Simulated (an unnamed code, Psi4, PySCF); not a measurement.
# The cost of calculations on AlBrF

AlBrF (SMILES [F][Al][Br]) has 3 atoms, and is taken here as neutral and with spin multiplicity 2. A run at the CCSD(T)/cc-pVTZ level (107 basis functions) finished in 48 s in the unnamed code, on 1 thread of an Intel Xeon Platinum 8488C (Sapphire Rapids).

Neighbour distances: Al–Br 2.27 Å, Al–F 1.65 Å. Single points, computed with the unnamed code. Settings: unrestricted.

| Method | Basis | Energy (hartree) | Correlation energy (hartree) | Wall time | Hardware | Notes |
| --- | --- | --- | --- | --- | --- | --- |
| PBE | cc-pVTZ (107 functions) | −2916.00661 | – | 7.5 s | 1 thread, Intel Xeon Platinum 8488C (Sapphire Rapids) |  |
| revPBE | cc-pVTZ (107 functions) | −2916.31371 | – | 7.2 s | 1 thread, Intel Xeon Platinum 8488C (Sapphire Rapids) |  |
| r²SCAN | cc-pVTZ (107 functions) | −2916.54651 | – | 18 s | 1 thread, Intel Xeon Platinum 8488C (Sapphire Rapids) |  |
| HF | cc-pVTZ (107 functions) | −2913.99082 | – | 5.4 s | 1 thread, Intel Xeon Platinum 8488C (Sapphire Rapids) |  |
| B3LYP | cc-pVTZ (107 functions) | −2916.67366 | – | 13 s | 1 thread, Intel Xeon Platinum 8488C (Sapphire Rapids) |  |
| PBE0 | cc-pVTZ (107 functions) | −2916.11821 | – | 13 s | 1 thread, Intel Xeon Platinum 8488C (Sapphire Rapids) |  |
| B2PLYP | STO-3G (32 functions) | −2883.38771 | – | 4.5 s | 1 thread, Arm Neoverse N1 | 15 frozen orbitals; also forces |
| MP2 | cc-pVTZ (107 functions) | −2914.51652 | −0.52570 | 6.6 s | 1 thread, Intel Xeon Platinum 8488C (Sapphire Rapids) | 15 frozen orbitals |
| CCSD(T) | cc-pVTZ (107 functions) | −2914.54515 | −0.55433 | 48 s | 1 thread, Intel Xeon Platinum 8488C (Sapphire Rapids) | 15 frozen orbitals |

No ratio to PBE/cc-pVTZ is drawn for the higher levels, because of different hardware or settings or searches for a lower state. MP2/cc-pVTZ gives 95 % of the correlation energy of CCSD(T)/cc-pVTZ.

The geometry is the same as above. Single points, computed with PySCF 2.14.0. Settings: STO-6G (32 functions); unrestricted. Each one ran with 1 thread of an Arm Neoverse V1.

| Method | Energy (hartree) | Dipole (D) | Notes |
| --- | --- | --- | --- |
| PBE | −2901.21251 | 2.90 |  |
| r²SCAN | −2901.94820 | 3.12 |  |
| B3LYP | −2901.86834 | 3.03 |  |
| B2PLYP | −2901.29839 | – | 15 frozen orbitals |

The geometry is the same as above. Single points, computed with Psi4 1.11. Settings: unrestricted.

| Method | Basis | Energy (hartree) | Correlation energy (hartree) | Dipole (D) | Notes |
| --- | --- | --- | --- | --- | --- |
| SVWN5 | def2-SVP (64 functions) | −2910.82931 | – | 1.43 |  |
| HF | def2-SVP (64 functions) | −2913.41627 | – | 2.07 | also forces |
| PBE0 | pcseg-2 (107 functions) | −2916.12317 | – | 1.76 | also forces |
| MP2 | cc-pVTZ-DK (107 functions) | −2892.93188 | −0.65383 | – | no frozen orbitals; density fitting; density fitting for correlation; also forces |

No ratio to SVWN5/def2-SVP is drawn for PBE0/pcseg-2 or MP2/cc-pVTZ-DK, since the runs differ in hardware and settings.

The CCSD(T)/cc-pVTZ run was launched with `dft run in.yaml --threads 1 --pin off --max-ram 2610MiB --events-out events.jsonl --progress --plain --runs-dir runs`.

Times are wall-clock times, each measured once on a shared host, where other jobs can slow it. The times of the unnamed code are those of a development build of December 2026. Unless noted, its times include a search for a lower state from other starts. Results belong to these settings; their convergence is not shown here.
